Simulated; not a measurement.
# C4H4N2O2 at 7 levels of theory: results, times and hardware

C4H4N2O2 (SMILES [O-][n+]1cc[n+]([O-])cc1) has 12 atoms, and is taken here as neutral and with spin multiplicity 1. A run at the B2PLYP/def2-TZVPP level took 20 s, on 4 threads of an Intel Xeon at 2.5 GHz (Skylake/Cascade Lake).

Neighbour distances: N–O 1.26 Å, C–N 1.36 Å, C–C 1.36 Å, C–H 1.08 Å. Single points, run with an electronic-structure code. Settings: def2-TZVPP. Each one ran with 4 threads of an Intel Xeon at 2.5 GHz (Skylake/Cascade Lake).

| Method | Energy (hartree) | Wall time | Notes |
| --- | --- | --- | --- |
| LDA | −411.50340 | 4.2 s |  |
| PBE-D4 | −414.37824 | 5.8 s |  |
| r²SCAN-D4 | −414.60857 | 8.8 s |  |
| B3LYP-D4 | −414.83176 | 8.3 s |  |
| PBE0-D4 | −414.36083 | 8.6 s |  |
| ωB97M-V | −414.67280 | 20 s |  |
| B2PLYP | −414.50171 | 20 s | 8 frozen orbitals |

On like hardware and at like settings, r²SCAN-D4 took about 1.5 times as long as PBE-D4, ωB97M-V about 3.4 times and B2PLYP about 3.6 times.

The B2PLYP run was launched with `dft run input.yaml --threads 4 --pin off --max-ram 10240MiB --backend cpu --events-out ev --progress --plain --runs-dir out`.

Each time is the wall time of a single run on a shared host, where other jobs can slow it. The program was a development build of December 2026, and later builds may differ in speed. Unless noted, its times include a search for a lower state from other starts. The results hold for the settings shown, and need not be converged.
